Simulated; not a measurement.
C3H11NO2Si: results and run times by method

C3H11NO2Si (SMILES CC(C)O[SiH](N)O) has 18 atoms, and is taken here as neutral and with spin multiplicity 1. A run at the CCSD(T)/def2-SVP level (157 basis functions) needed 55 s, on 4 threads of an Arm Neoverse V1.

Neighbour distances include: Si–O 1.67 to 1.68 Å, Si–N 1.73 Å, C–O 1.43 Å, C–C 1.53 Å. Single points, run with an electronic-structure code. Each run used 4 threads of an Arm Neoverse V1.

Method   Basis                       Energy (hartree)  Correlation energy (hartree)  Wall time  Notes
MP2      def2-TZVPP (382 functions)  −614.74663        −1.34243                      18 s       11 frozen orbitals
CCSD(T)  def2-SVP (157 functions)    −614.07605        −1.17089                      55 s       11 frozen orbitals

No ratio is drawn from the two times, since the runs differ in settings.

Another geometry was used too. Neighbour distances include: Si–O 1.62 Å, Si–N 1.73 Å, C–O 1.40 Å, C–C 1.53 Å. Single point, run with an electronic-structure code. Settings: def2-SVP (157 functions); no search from other starts. r²SCAN-D4 took 2.4 s on 4 threads of an Arm Neoverse V1. Result: energy −615.20531 hartree.

The CCSD(T)/def2-SVP run was launched with:
    dft run input.yaml --threads 4 --pin off --max-ram 7830MiB --events-out events.jsonl --progress --plain --runs-dir runs

Each time is the wall time of a single run on a host shared with other jobs, which makes it rough. The times of the program are those of a development build of December 2026. Unless noted, its times include a search for a lower state from other starts. Results belong to these settings; their convergence is not shown here.
